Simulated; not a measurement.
# C4Ag13O4: results and run times by method

C4Ag13O4 has 21 atoms, and is taken here with a charge of −1 and with spin multiplicity 3, which need not be its ground state. A run at the HSE06-D3(BJ)-ATM/def2-SVP level (515 basis functions) took 20 s, on one NVIDIA H100 GPU and 2 threads of an AMD EPYC 7R13 (Zen 3).

Neighbour distances: Ag–Ag 2.76 to 3.18 Å, Ag–C 2.02 Å, C–O 1.16 Å. Single points, run with an electronic-structure code. Settings: def2-SVP (515 functions); no search from other starts; density fitting; core potential. Each run used one NVIDIA H100 GPU and 2 threads of an AMD EPYC 7R13 (Zen 3).

| Method | Energy (hartree) | Wall time | Notes |
| --- | --- | --- | --- |
| PBE-D4 | −2363.73746 | 8.5 s | unrestricted; started from an earlier run |
| HSE06-D3(BJ)-ATM | −2363.38223 | 20 s | restricted open-shell; also forces |
| PBE0-D4 | −2363.39901 | 11 s | unrestricted |

No ratio to PBE-D4 is drawn for HSE06-D3(BJ)-ATM or PBE0-D4, since the runs differ in settings.

The HSE06-D3(BJ)-ATM run was launched with `dft run in.yaml --threads 2 --pin off --events-out ev --progress --plain --max-ram 32768MiB --backend cuda --devices 0, --max-vram 18GiB`.

Times are wall-clock times, each measured once on a host shared with other jobs, which makes it rough. Other jobs may have used the GPU too. The program was a development build of December 2026, and later builds may differ in speed. Results belong to these settings; their convergence is not shown here.
